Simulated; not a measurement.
# What PBE and r²SCAN cost for LuTaRu2

The system is a crystal of composition LuTaRu2. A relaxation of cell and atoms at the r²SCAN level (4 atoms, 12×12×12 k mesh) finished in 3.0 min, on 1 thread of an Arm Neoverse V1.

Starting cell: 4 atoms, space group Fm-3m, edges of 4.582 Å, angles of 60°, 17.01 Å³ per atom. Relaxations of cell and atoms, computed with an electronic-structure code. Settings: a 12×12×12 k mesh; no spin polarisation.
- PBE (plane waves to 420 eV with PAW): 21 s on 1 thread of an AMD EPYC 9R45 (Zen 5); relaxed volume 16.98 Å³/atom, no gap
- r²SCAN (plane waves to 500 eV with PAW): 3.0 min on 1 thread of an Arm Neoverse V1; relaxed volume 16.68 Å³/atom, no gap

No cost ratio is given, since the runs differ in hardware and settings.

The r²SCAN run was launched with `dft run input.yaml --threads 1 --pin off --max-ram 2560MiB --backend cpu --events-out ev --progress --plain --runs-dir out`.

Each time is the wall time of a single run on a host shared with other jobs, which makes it rough. The program was a development build of December 2026, and later builds may differ in speed. The results hold for the settings shown, and need not be converged.
